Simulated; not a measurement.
# What r²SCAN and MP2 cost for SiCl4

SiCl4 (SMILES Cl[Cl+][Si-](Cl)Cl) has 5 atoms, and is taken here as neutral and with spin multiplicity 1. A run at the MP2/def2-TZVPP level (210 basis functions) needed 23 s, on 1 thread of an Arm Neoverse V1. Every run below took under a minute.

Neighbour distances: Cl–Cl 2.46 Å, Si–Cl 2.05 to 2.08 Å. Single points, computed with an electronic-structure code. Each one ran with 1 thread of an Arm Neoverse V1.
- PBE0 (def2-TZVPD, 227 functions; also forces): 20 s; energy −2129.68660 hartree, HOMO–LUMO gap 2.73 eV, dipole 5.87 D
- MP2 (def2-TZVPP, 210 functions; 25 frozen orbitals): 23 s; energy −2127.90054 hartree, correlation energy −0.90899 hartree

No cost ratio is given, since the runs differ in settings.

Another geometry was used too. Neighbour distances: Cl–Cl 2.43 Å, Si–Cl 1.98 to 1.99 Å. Single point, computed with an electronic-structure code. Settings: def2-SVP (90 functions); no search from other starts. r²SCAN-D4 took 2.7 s on 1 thread of an Arm Neoverse V1. Result: energy −2129.53024 hartree.

The MP2/def2-TZVPP run was launched with `dft run input.yaml --threads 1 --pin off --max-ram 2610MiB --events-out events.jsonl --progress --plain --runs-dir runs`.

Each time is the wall time of a single run on a shared host, where other jobs can slow it. The program was a development build of December 2026, and later builds may differ in speed. Unless noted, its times include a search for a lower state from other starts. Results belong to these settings; their convergence is not shown here.
